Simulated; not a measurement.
# CH3Co at 9 levels of theory: results, times and hardware

CH3Co has 5 atoms, and is taken here as neutral and with spin multiplicity 3, which need not be its ground state. A run at the CCSDT(Q)/def2-SVP level (60 basis functions) took 26 s, on one NVIDIA H100 GPU and 2 threads of an AMD EPYC 7R13 (Zen 3). Every run below took under a minute.

Neighbour distances: Co–C 2.01 Å, C–H 1.10 Å. Single points, computed with an electronic-structure code. Settings: def2-SVP (60 functions).

| Method | Energy (hartree) | Correlation energy (hartree) | Dipole (D) | Wall time | Hardware | Notes |
| --- | --- | --- | --- | --- | --- | --- |
| PBE | −1422.10556 | – | – | 20 s | 1 thread, AMD EPYC 7R13 (Zen 3) | unrestricted |
| r²SCAN | −1422.36447 | – | 1.60 | 35 s | 1 thread, AMD EPYC 7R13 (Zen 3) | unrestricted; also forces |
| HF | −1420.75776 | – | – | 6.0 s | 1 thread, AMD EPYC 7R13 (Zen 3) | unrestricted |
| B3LYP | −1422.45229 | – | – | 13 s | 1 thread, AMD EPYC 7R13 (Zen 3) | unrestricted |
| HSE06 | −1422.11527 | – | – | 26 s | 1 thread, AMD EPYC 7R13 (Zen 3) | unrestricted |
| ωB97M-V | −1422.29601 | – | 2.10 | 50 s | 1 thread, AMD EPYC 7R13 (Zen 3) | unrestricted; also forces |
| B2PLYP | −1422.03346 | – | – | 30 s | 1 thread, AMD EPYC 7R13 (Zen 3) | 10 frozen orbitals; unrestricted |
| RPA@PBE | −1421.26723 | −0.59804 | – | 21 s | 1 thread, AMD EPYC 7R13 (Zen 3) | 10 frozen orbitals; unrestricted |
| CCSDT(Q) | −1421.10123 | −0.41499 | – | 26 s | 1 × NVIDIA H100 + 2 threads, AMD EPYC 7R13 (Zen 3) | 10 frozen orbitals; restricted open-shell |

No ratio to PBE is drawn for the higher levels, because of different hardware or settings or searches for a lower state. ⟨S²⟩ of the unrestricted determinant reaches 2.97, against 2.00 for a pure spin state. The T1 diagnostic reaches 0.095, so coupled cluster is less dependable here than usual.

The CCSDT(Q) run was launched with `dft run in.yaml --threads 2 --pin off --events-out ev --progress --plain --max-ram 23808MiB --backend cuda --devices 0, --max-vram 18GiB`.

Times are wall-clock times, each measured once on a shared host, where other jobs can slow it. Other jobs may have used the GPU too. The times of the program are those of a development build of December 2026. Unless noted, its times include a search for a lower state from other starts. Results belong to these settings; their convergence is not shown here.
